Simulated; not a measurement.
# Timings for Li2CaGeO4: PBEsol and r²SCAN

The system is a crystal of composition Li2CaGeO4. A run at the r²SCAN level (8 atoms, 5×5×5 k mesh) took 17 s, on 1 thread of an Arm Neoverse V2. Every run below took under a minute.

Cell: 8 atoms, space group I-42m, edges of 4.963 Å, angles of 116.8°, 116.8° and 95.6°, 11.26 Å³ per atom. Single point with forces, stress and fields on a grid, computed with an electronic-structure code. Settings: plane waves to 500 eV with PAW; a 5×5×5 k mesh; no spin polarisation. r²SCAN took 17 s on 1 thread of an Arm Neoverse V2. Result: gap 4.93 eV, pressure −3.7 GPa, largest force 0.097 eV/Å.

Starting cell: 8 atoms, space group I-42m, edges of 4.908 Å, angles of 116.8°, 116.8° and 95.6°, 10.89 Å³ per atom. Relaxation of cell and atoms, computed with an electronic-structure code. Settings: plane waves to 420 eV with PAW; a 6×6×6 k mesh; no spin polarisation. PBEsol took 39 s on 2 threads of an Arm Neoverse V2. Result: relaxed volume 10.76 Å³/atom, gap 4.23 eV.

The r²SCAN run was launched with `dft run input.yaml --threads 1 --pin off --max-ram 2560MiB --backend cpu --events-out ev --progress --plain --runs-dir out`.

Times are wall-clock times, each measured once on a shared host, where other jobs can slow it. The program was a development build of December 2026, and later builds may differ in speed. Gaps are read on the k mesh, which can miss the band edges. Results belong to these settings; their convergence is not shown here.
